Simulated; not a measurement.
# CH6OSi2 at 2 levels of theory: results, times and hardware

CH6OSi2 has 10 atoms, and is taken here with a charge of −1 and with spin multiplicity 2. A run at the PBE-QIDH/aug-cc-pVTZ level (330 basis functions) finished in 4.0 min, on 2 threads of an Arm Neoverse V1. Every run below took under five minutes.

Neighbour distances include: Si–Si 2.55 Å, Si–O 1.72 Å, Si–C 1.92 Å, Si–H 1.50 Å. Single point, run with an electronic-structure code. Settings: def2-TZVPD (217 functions); unrestricted; no search from other starts. PBE0 took 7.5 s on 2 threads of an Intel Xeon Platinum 8259CL (Cascade Lake). Result: energy −695.66204 hartree.

Another geometry was used too. Neighbour distances include: Si–Si 2.48 Å, Si–O 1.68 Å, Si–C 1.89 Å, Si–H 1.49 Å. Single point with forces, run with an electronic-structure code. Settings: aug-cc-pVTZ (330 functions); unrestricted; density fitting. PBE-QIDH (12 frozen orbitals) took 4.0 min on 2 threads of an Arm Neoverse V1. Result: energy −695.49826 hartree.

The PBE-QIDH/aug-cc-pVTZ run was launched with `dft run in.yaml --threads 2 --pin off --events-out ev --progress --plain --max-ram 4352MiB`.

Times are wall-clock times, each measured once on a host shared with other jobs, which makes it rough. The program was a development build of December 2026, and later builds may differ in speed. Unless noted, its times include a search for a lower state from other starts. The results hold for the settings shown, and need not be converged.
